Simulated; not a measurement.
Timings for C12H16Hf: PBE and PBE0

C12H16Hf has 29 atoms, and is taken here with a charge of +1 and with spin multiplicity 2. A run at the PBE0-D4/def2-SVP level (280 basis functions) finished in 38 s, on 4 threads of an Arm Neoverse V2, building on an earlier run.

Neighbour distances: Hf–C 2.24 to 2.55 Å, C–C 1.42 to 1.44 Å, Hf–H 2.48 Å, C–H 1.10 to 1.12 Å. Single points, run with an electronic-structure code. Settings: def2-SVP (280 functions); unrestricted; no search from other starts; core potential; started from an earlier run. Each run used 4 threads of an Arm Neoverse V2.

Method   Energy (hartree)  Wall time
PBE-D4   −513.77603        17 s
PBE0-D4  −513.80189        38 s

No ratio is drawn from the two times, because of a start from an earlier run.

The PBE0-D4 run was launched with:
    dft run in.yaml --threads 4 --pin off --events-out ev --progress --plain --max-ram 6963MiB

Each time is the wall time of a single run on a host shared with other jobs, which makes it rough. The times of the program are those of a development build of December 2026. The results hold for the settings shown, and need not be converged.
